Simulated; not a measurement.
# Ta2Al: results and run times by method

The system is a periodic cell of composition Ta2Al. A relaxation of cell and atoms at the r²SCAN level (30 atoms, 4×4×6 k mesh) finished in 4.8 min, on 4 threads of an Arm Neoverse V2. Every run below took under ten minutes.

Starting cell: 30 atoms, space group P4_2/mnm, edges of 9.905, 9.905 and 5.195 Å, angles of 90°, 16.99 Å³ per atom. Relaxations of cell and atoms, run with an electronic-structure code. Settings: no spin polarisation. Hardware for each run: 4 threads of an Arm Neoverse V2.

| Method | Basis | k mesh | Relaxed volume (Å³/atom) | Gap (eV) | Wall time | Notes |
| --- | --- | --- | --- | --- | --- | --- |
| PBE | PAW, 420 eV | 4×4×8 | 17.20 | none | 7.7 min | also fields on a grid |
| r²SCAN | PAW, 500 eV | 4×4×6 | 16.96 | none | 4.8 min |  |

No ratio is drawn from the two times, since the runs differ in settings.

The r²SCAN run was launched with `dft run input.yaml --threads 4 --pin off --max-ram 8192MiB --backend cpu --events-out ev --progress --plain --runs-dir out`.

Each time is the wall time of a single run on a shared host, where other jobs can slow it. The times of the program are those of a development build of December 2026. The results hold for the settings shown, and need not be converged.
